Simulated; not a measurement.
# C2CoN2O4 at 4 levels of theory: results, times and hardware

C2CoN2O4 has 9 atoms, and is taken here with a charge of +2 and with spin multiplicity 2. A run at the CCSD(T)/def2-SVP level (143 basis functions) took 4.3 min, on 4 threads of an Arm Neoverse V2, building on an earlier run.

Neighbour distances: Co–N 1.69 Å, Co–C 1.86 Å, N–O 1.14 Å, C–O 1.14 Å. Single points, run with an electronic-structure code. Settings: unrestricted; no search from other starts. Each run used 4 threads of an Arm Neoverse V2.
- PBE-D4 (def2-TZVP, 293 functions; started from an earlier run): 18 s; energy −1868.10156 hartree
- r²SCAN-D4 (def2-TZVP, 293 functions; started from an earlier run): 37 s; energy −1868.54287 hartree
- PBE0-D4 (def2-TZVP, 293 functions): 77 s; energy −1867.97145 hartree
- CCSD(T) (def2-SVP, 143 functions; 13 frozen orbitals; started from an earlier run): 4.3 min; energy −1865.74524 hartree, correlation energy −1.75039 hartree

No ratio to PBE-D4/def2-TZVP is drawn for r²SCAN-D4/def2-TZVP, PBE0-D4/def2-TZVP or CCSD(T)/def2-SVP, because of different settings or a start from an earlier run. ⟨S²⟩ of the unrestricted determinant reaches 2.84, against 0.75 for a pure spin state. The T1 diagnostic reaches 0.067, so coupled cluster is less dependable here than usual.

The CCSD(T)/def2-SVP run was launched with `dft run in.yaml --threads 4 --pin off --events-out ev --progress --plain --max-ram 4787MiB`.

Each time is the wall time of a single run on a host shared with other jobs, which makes it rough. The times of the program are those of a development build of December 2026. The results hold for the settings shown, and need not be converged.
